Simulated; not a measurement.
Timings for CuSn4: PBE, CCSD(T) and more

CuSn4 has 5 atoms, and is taken here with a charge of −1 and with spin multiplicity 1. A run at the CCSD(T)/def2-SVPD level (162 basis functions) needed 78 s, on 4 threads of an Intel Xeon at 2.6 GHz, building on an earlier run. Every run below took under five minutes.

Neighbour distances: Sn–Sn 2.83 to 3.47 Å, Cu–Sn 2.50 Å. Single points, computed with an electronic-structure code. Settings: no search from other starts; core potential; started from an earlier run. Each run used 4 threads of an Intel Xeon at 2.6 GHz.

Method        Basis                       Energy (hartree)  Correlation energy (hartree)  HOMO–LUMO gap (eV)  Wall time  Notes
PBE-D4        def2-TZVPD (272 functions)  −2497.74835       –                             0.95                4.8 s      also forces
revPBE-D4     def2-TZVPD (272 functions)  −2498.08108       –                             0.97                3.5 s
B97M-V        def2-TZVPD (272 functions)  −2497.59517       –                             1.01                13 s
r²SCAN-D4     def2-TZVPD (272 functions)  −2498.27704       –                             1.11                7.0 s
CAM-B3LYP-D4  def2-TZVPD (272 functions)  −2497.96835       –                             3.73                11 s
PBE0-D4       def2-TZVPD (272 functions)  −2497.75148       –                             2.12                12 s
MP2           def2-TZVPD (272 functions)  −2494.24314       −1.76373                      –                   12 s       25 frozen orbitals
CCSD(T)       def2-SVPD (162 functions)   −2493.03368       −0.79958                      –                   78 s       25 frozen orbitals

No ratio to PBE-D4/def2-TZVPD is drawn for the higher levels, since the runs differ in settings.

The CCSD(T)/def2-SVPD run was launched with:
    dft run in.yaml --threads 4 --pin off --events-out ev --progress --plain --max-ram 4787MiB

Each time is the wall time of a single run on a shared host, where other jobs can slow it. The program was a development build of December 2026, and later builds may differ in speed. Results belong to these settings; their convergence is not shown here.
